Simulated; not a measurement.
# Timings for C4F: r²SCAN, MP2 and more

C4F (SMILES FC1=C2[C]=C12) has 5 atoms, and is taken here as neutral and with spin multiplicity 2. A run at the MP2/def2-TZVPP level (155 basis functions) finished in 3.3 s, on 1 thread of an AMD EPYC 9R45 (Zen 5). Every run below took under ten seconds.

Neighbour distances: C–F 1.31 Å, C–C 1.42 to 1.50 Å. Single points, computed with an electronic-structure code. Settings: unrestricted. Each one ran with 1 thread of an AMD EPYC 9R45 (Zen 5).
- PBE0 (def2-TZVPD, 188 functions; also forces): 4.2 s; energy −251.77257 hartree, dipole 2.11 D
- MP2 (def2-TZVPP, 155 functions; 5 frozen orbitals): 3.3 s; energy −251.50773 hartree, correlation energy −0.80112 hartree
- CCSD(T) (def2-SVP, 70 functions; 5 frozen orbitals): 5.7 s; energy −251.09763 hartree, correlation energy −0.69690 hartree

No ratio to PBE0/def2-TZVPD is drawn for MP2/def2-TZVPP or CCSD(T)/def2-SVP, since the runs differ in settings.

Another geometry was used too. Neighbour distances: C–F 1.29 Å, C–C 1.41 to 1.84 Å. Single point, computed with an electronic-structure code. Settings: def2-SVP (70 functions); unrestricted; no search from other starts. r²SCAN-D4 took 1.7 s on 1 thread of an AMD EPYC 9R45 (Zen 5). Result: energy −251.61486 hartree.

The MP2/def2-TZVPP run was launched with `dft run input.yaml --threads 1 --pin off --max-ram 2610MiB --events-out events.jsonl --progress --plain --runs-dir runs`.

Each time is the wall time of a single run on a host shared with other jobs, which makes it rough. The program was a development build of December 2026, and later builds may differ in speed. Unless noted, its times include a search for a lower state from other starts. Results belong to these settings; their convergence is not shown here.
